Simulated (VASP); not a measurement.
# The cost of calculations on Co8Al7

The system is a supercell of composition Co8Al7. A run at the r²SCAN level (15 atoms, 3×3×3 k mesh) needed 16 min in VASP, with 1 MPI rank on an AMD EPYC (Zen 5).

Cell: 15 atoms, edges of 5.703 Å, angles of 90°, 12.37 Å³ per atom. Single points with forces and stress, run with VASP 6.6.1. Settings: a 3×3×3 k mesh; no spin polarisation.

| Method | Basis | Gap (eV) | Pressure (GPa) | Largest force (eV/Å) | Wall time | Hardware | Notes |
| --- | --- | --- | --- | --- | --- | --- | --- |
| PBE | PAW (Al, Co), 520 eV | none | −0.1 | 0.028 | 3.7 min | 1 MPI rank, Intel Xeon (Emerald Rapids) |  |
| r²SCAN | PAW (Al, Co), 580 eV | none | −5.4 | 0.259 | 16 min | 1 MPI rank, AMD EPYC (Zen 5) | also fields on a grid |

No ratio is drawn from the two times, since the runs differ in hardware and settings. The time of r²SCAN includes a first step with PBE, which took 4.3 min.

Each step of the r²SCAN run was launched with `mpirun -np 1 vasp_std > vasp.out`.

Times are wall-clock times, each measured once on a host shared with other jobs, which makes it rough. The results hold for the settings shown, and need not be converged.
